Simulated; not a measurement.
# C5H6BClO: results and run times by method

C5H6BClO (SMILES COB1C=CC=C1Cl) has 14 atoms, and is taken here as neutral and with spin multiplicity 1. A run at the CCSD(T)/def2-SVP level (146 basis functions) needed 63 s, on 2 threads of an Arm Neoverse V2. Every run below took under five minutes.

Neighbour distances include: C–Cl 1.74 Å, C–O 1.42 Å, B–O 1.35 Å, C–C 1.36 to 1.50 Å. Single points, run with an electronic-structure code. Each one ran with 2 threads of an Arm Neoverse V2.

| Method | Basis | Energy (hartree) | Correlation energy (hartree) | Wall time | Notes |
| --- | --- | --- | --- | --- | --- |
| MP2 | def2-TZVPP (343 functions) | −753.30858 | −1.31028 | 20 s | 12 frozen orbitals |
| CCSD(T) | def2-SVP (146 functions) | −752.66670 | −1.15400 | 63 s | 12 frozen orbitals |

No cost ratio is given, since the runs differ in settings.

Another geometry was used too. Neighbour distances include: C–Cl 1.73 Å, C–O 1.41 Å, B–O 1.31 Å, C–C 1.34 to 1.47 Å. Single point, computed with an electronic-structure code. Settings: def2-SVP (146 functions); no search from other starts. r²SCAN-D4 took 3.6 s on 2 threads of an Arm Neoverse V2. Result: energy −753.85108 hartree, HOMO–LUMO gap 2.31 eV.

The CCSD(T)/def2-SVP run was launched with `dft run input.yaml --threads 2 --pin off --max-ram 5220MiB --events-out events.jsonl --progress --plain --runs-dir runs`.

Each time is the wall time of a single run on a host shared with other jobs, which makes it rough. The program was a development build of December 2026, and later builds may differ in speed. Unless noted, its times include a search for a lower state from other starts. Results belong to these settings; their convergence is not shown here.
